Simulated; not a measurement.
# How long does r²SCAN take for SiHSe2F?

SiHSe2F (SMILES F[SiH]=[Se]=[Se]) has 5 atoms, and is taken here as neutral and with spin multiplicity 1. A run at the r²SCAN-D4/def2-SVP level (101 basis functions) took 6.9 s, on 1 thread of an Intel Xeon at 2.5 GHz (Skylake/Cascade Lake).

Neighbour distances: Se–Se 2.24 Å, Si–Se 2.20 Å, Si–F 1.60 Å, Si–H 1.45 Å. Single points, computed with an electronic-structure code. Each one ran with 1 thread of an Intel Xeon at 2.5 GHz (Skylake/Cascade Lake).

| Method | Basis | Energy (hartree) | Wall time | Notes |
| --- | --- | --- | --- | --- |
| r²SCAN-D4 | def2-SVP (101 functions) | −5192.24015 | 6.9 s | no search from other starts |
| HF | STO-3G (51 functions) | −5131.28199 | 2.2 s |  |

No ratio is drawn from the two times, since the runs differ in settings. A busy host probably lengthened the run of HF/STO-3G.

The r²SCAN-D4/def2-SVP run was launched with `dft run input.yaml --threads 1 --pin off --max-ram 2610MiB --events-out events.jsonl --progress --plain --runs-dir runs`.

Each time is the wall time of a single run on a shared host, where other jobs can slow it. The times of the program are those of a development build of December 2026. Unless noted, its times include a search for a lower state from other starts. Results belong to these settings; their convergence is not shown here.
